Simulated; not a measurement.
How long does HSE06 take for ZnGa12P12?

The system is a supercell of composition ZnGa12P12 with a charge of +1 per cell. A run at the HSE06 level (25 atoms, 1×1×1 shifted k mesh) took 21 s, on one NVIDIA H100 GPU and 4 threads of an AMD EPYC 7R13 (Zen 3). Every run below took under a minute.

Cell: 25 atoms, edges of 7.691, 7.691 and 11.537 Å, angles of 60°, 19.30 Å³ per atom. Single points with forces, populations and analysis of states, run with an electronic-structure code. Settings: a 1×1×1 shifted k mesh; spin-polarised; symmetry off.

Method  Basis        Gap (eV)  Largest force (eV/Å)  Net moment (μB)  Wall time  Hardware
r²SCAN  PAW, 500 eV  0.40      0.142                 1.00             41 s       4 threads, AMD EPYC 7R13 (Zen 3)
HSE06   PAW, 420 eV  –         0.145                 –                21 s       1 × NVIDIA H100 + 4 threads, AMD EPYC 7R13 (Zen 3)

No cost ratio is given, since the runs differ in hardware and settings. At one k point in this cell, the results of HSE06 may be off.

The HSE06 run was launched with:
    dft run in.yaml --threads 4 --pin off --max-ram 61750MiB --runs-dir r --events-out ev --progress --plain --backend cuda --devices 0, --max-vram 37GiB

Times are wall-clock times, each measured once on a shared host, where other jobs can slow it. Other jobs may have used the GPU too. The program was a development build of December 2026, and later builds may differ in speed. With spin, its times can include a search for a lower state. Gaps lie between the cell's highest filled and lowest empty level on the k mesh. The 1×1×1 mesh is coarse, and a denser one would cost more. Results belong to these settings; their convergence is not shown here.
